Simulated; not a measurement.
# How long does CCSD(T) take for TiNH3OF2?

TiNH3OF2 has 8 atoms, and is taken here as neutral and with spin multiplicity 1. A run at the CCSD(T)/def2-TZVPP level (230 basis functions) finished in 76 s, on 8 threads of a virtual AMD Turin. Every run below took under five minutes.

Neighbour distances include: Ti–F 1.80 Å, Ti–O 2.11 Å, Ti–N 1.67 Å, O–H 0.96 Å. The geometry need not be a minimum. Single points, computed with an electronic-structure code. Each one ran with 8 threads of a virtual AMD Turin.

| Method | Basis | Energy (hartree) | Correlation energy (hartree) | HOMO–LUMO gap (eV) | Wall time | Notes |
| --- | --- | --- | --- | --- | --- | --- |
| LDA | def2-TZVPP (230 functions) | −1177.00177 | – | – | 1.2 s |  |
| PBE-D4 | def2-TZVPP (230 functions) | −1180.74388 | – | – | 1.5 s |  |
| B97M-V | def2-TZVPP (230 functions) | −1180.95552 | – | – | 3.5 s |  |
| r²SCAN-D4 | def2-TZVPP (230 functions) | −1181.10985 | – | – | 2.4 s |  |
| HF | STO-3G (41 functions) | −1165.42089 | – | – | 0.40 s |  |
| B3LYP-D4 | def2-TZVPP (230 functions) | −1181.30447 | – | – | 1.9 s |  |
| PBE0-D4 | def2-TZVPP (230 functions) | −1180.73666 | – | 5.81 | 1.9 s |  |
| ωB97M-V | def2-TZVPP (230 functions) | −1181.11640 | – | – | 5.0 s |  |
| B2PLYP | def2-TZVPP (230 functions) | −1180.92846 | – | – | 6.5 s | 9 frozen orbitals |
| MP2 | def2-QZVPP (411 functions) | −1180.22345 | −1.54343 | – | 12 s | 9 frozen orbitals |
| RPA@PBE | def2-TZVPP (230 functions) | −1180.66786 | −2.13028 | – | 4.5 s | 9 frozen orbitals |
| CCSD(T) | def2-TZVPP (230 functions) | −1180.12628 | −1.47665 | – | 76 s | 9 frozen orbitals |

With matching settings and hardware, B2PLYP/def2-TZVPP took about 4.3 times as long as PBE-D4/def2-TZVPP, RPA@PBE/def2-TZVPP about 3.0 times and CCSD(T)/def2-TZVPP about 50 times. No ratio to PBE-D4/def2-TZVPP is drawn for MP2/def2-QZVPP, since the runs differ in settings.

The CCSD(T)/def2-TZVPP run was launched with `dft run in.yaml --threads 8 --pin off --events-out ev --progress --plain --max-ram 19148MiB`.

Times are wall-clock times, each measured once on a shared host, where other jobs can slow it. The program was a development build of December 2026, and later builds may differ in speed. Unless noted, its times include a search for a lower state from other starts. Results belong to these settings; their convergence is not shown here.
